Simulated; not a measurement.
# The cost of calculations on TaH4

The system is a crystal of composition TaH4. A run at the r²SCAN level (5 atoms, 12×12×4 k mesh) finished in 7.8 s, on 1 thread of an AMD EPYC 9R45 (Zen 5). Every run below took under a minute.

Cell: 5 atoms, space group C2/m, edges of 2.840, 2.840 and 9.418 Å, angles of 98.6°, 98.6° and 61.6°, 13.16 Å³ per atom. Single points with forces and stress, run with an electronic-structure code. Settings: a 12×12×4 k mesh; no spin polarisation. Hardware for each run: 1 thread of an AMD EPYC 9R45 (Zen 5).

| Method | Basis | Gap (eV) | Pressure (GPa) | Largest force (eV/Å) | Wall time | Notes |
| --- | --- | --- | --- | --- | --- | --- |
| PBE | PAW, 420 eV | none | 0.0 | 0.001 | 50 s | also bands on a path, DOS, Bader charges, populations and fields on a grid |
| r²SCAN | PAW, 500 eV | none | −1.4 | 0.283 | 7.8 s |  |

No cost ratio is given, since the runs differ in settings.

The r²SCAN run was launched with `dft run input.yaml --threads 1 --pin off --max-ram 2560MiB --backend cpu --events-out ev --progress --plain --runs-dir out`.

Times are wall-clock times, each measured once on a host shared with other jobs, which makes it rough. The program was a development build of December 2026, and later builds may differ in speed. Results belong to these settings; their convergence is not shown here.
